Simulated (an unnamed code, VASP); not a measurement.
# How long does HSE06 take for PdTe2?

The system is a crystal of composition PdTe2. A run at the HSE06 level (6 atoms, 2×2×4 k mesh) finished in 38 s in the unnamed code, on 4 threads of an Arm Neoverse V2.

Cell: 6 atoms, space group P4_2/mnm, edges of 6.221, 6.221 and 4.199 Å, angles of 90°, 27.09 Å³ per atom. Single points with forces and stress, run with the unnamed code. Settings: no spin polarisation. Each run used 4 threads of an Arm Neoverse V2.

| Method | Basis | k mesh | Gap (eV) | Pressure (GPa) | Largest force (eV/Å) | Wall time |
| --- | --- | --- | --- | --- | --- | --- |
| r²SCAN | PAW, 500 eV | 4×4×4 | none | 0.1 | 0.048 | 6.7 s |
| HSE06 | PAW, 420 eV | 2×2×4 | none | −1.0 | 0.035 | 38 s |

No cost ratio is given, since the runs differ in settings.

Another cell: 6 atoms, space group P4_2/mnm, edges of 6.417, 6.417 and 4.346 Å, angles of 90°, 29.83 Å³ per atom. Single point with forces, stress and fields on a grid, computed with VASP 6.6.1. Settings: plane waves to 520 eV with PAW (Pd, Te); a 3×3×4 k mesh; no spin polarisation; PBE. Result: no gap, pressure −4.6 GPa, largest force 0.271 eV/Å.

The HSE06 run was launched with `dft run input.yaml --threads 4 --pin off --max-ram 4608MiB --backend cpu --events-out ev --progress --plain --runs-dir out`.

Times are wall-clock times, each measured once on a shared host, where other jobs can slow it. The times of the unnamed code are those of a development build of December 2026. The 2×2×4 mesh is coarse, and a denser one would cost more. Results belong to these settings; their convergence is not shown here.
